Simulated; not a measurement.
The cost of calculations on C3H11GeN

C3H11GeN (SMILES C[CH]([GeH3])CN) has 16 atoms, and is taken here as neutral and with spin multiplicity 1. A run at the CCSD(T)/def2-SVP level (143 basis functions) finished in 16 s, on 2 threads of an Intel Xeon 6975P-C (Granite Rapids). Every run below took under a minute.

Neighbour distances include: Ge–C 1.99 Å, C–N 1.46 Å, C–C 1.53 Å, Ge–H 1.54 to 1.55 Å. Single points, run with an electronic-structure code. Each one ran with 2 threads of an Intel Xeon 6975P-C (Granite Rapids).

Method   Basis                       Energy (hartree)  Correlation energy (hartree)  Wall time  Notes
MP2      def2-TZVPP (326 functions)  −2250.89061       −1.01654                      8.7 s      13 frozen orbitals
CCSD(T)  def2-SVP (143 functions)    −2250.35296       −0.93492                      16 s       13 frozen orbitals

No ratio is drawn from the two times, since the runs differ in settings.

Another geometry was used too. Neighbour distances include: Ge–C 1.99 Å, C–N 1.46 Å, C–C 1.52 Å, Ge–H 1.49 to 1.51 Å. Single point, run with an electronic-structure code. Settings: def2-SVP (143 functions); no search from other starts. r²SCAN-D4 took 1.6 s on 2 threads of an Intel Xeon 6975P-C (Granite Rapids). Result: energy −2252.16975 hartree, HOMO–LUMO gap 6.93 eV.

The CCSD(T)/def2-SVP run was launched with:
    dft run input.yaml --threads 2 --pin off --max-ram 5220MiB --events-out events.jsonl --progress --plain --runs-dir runs

Each time is the wall time of a single run on a host shared with other jobs, which makes it rough. The times of the program are those of a development build of December 2026. Unless noted, its times include a search for a lower state from other starts. Results belong to these settings; their convergence is not shown here.
